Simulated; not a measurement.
# The cost of calculations on SiH5O3

SiH5O3 (SMILES O[SiH](O)[OH2+]) has 9 atoms, and is taken here with a charge of +1 and with spin multiplicity 1. A geometry optimisation at the r²SCAN-D4/def2-SVP level (85 basis functions) needed 38 s, on 2 threads of an Arm Neoverse V1. Every run below took under a minute.

Neighbour distances at the start: Si–O 1.58 to 1.86 Å, Si–H 1.43 Å, O–H 0.95 to 0.97 Å. Geometry optimisations, computed with an electronic-structure code.

| Method | Basis | Energy (hartree) | Wall time | Hardware | Notes |
| --- | --- | --- | --- | --- | --- |
| PBE-D4 | def2-SVP (85 functions) | −517.36008 | 53 s | 1 thread, Arm Neoverse V1 |  |
| r²SCAN-D4 | def2-SVP (85 functions) | −517.61375 | 38 s | 2 threads, Arm Neoverse V1 |  |
| B3LYP-D4 | STO-3G (29 functions) | −511.50702 | 16 s | 1 thread, Arm Neoverse V2 | no search from other starts |

No ratio to PBE-D4/def2-SVP is drawn for r²SCAN-D4/def2-SVP or B3LYP-D4/STO-3G, since the runs differ in hardware or settings.

The r²SCAN-D4/def2-SVP run was launched with `dft run input.yaml --threads 2 --pin off --max-ram 3072MiB --backend cpu --events-out ev --progress --plain --runs-dir out`.

Each time is the wall time of a single run on a shared host, where other jobs can slow it. The times of the program are those of a development build of December 2026. Unless noted, its times include a search for a lower state from other starts. Results belong to these settings; their convergence is not shown here.
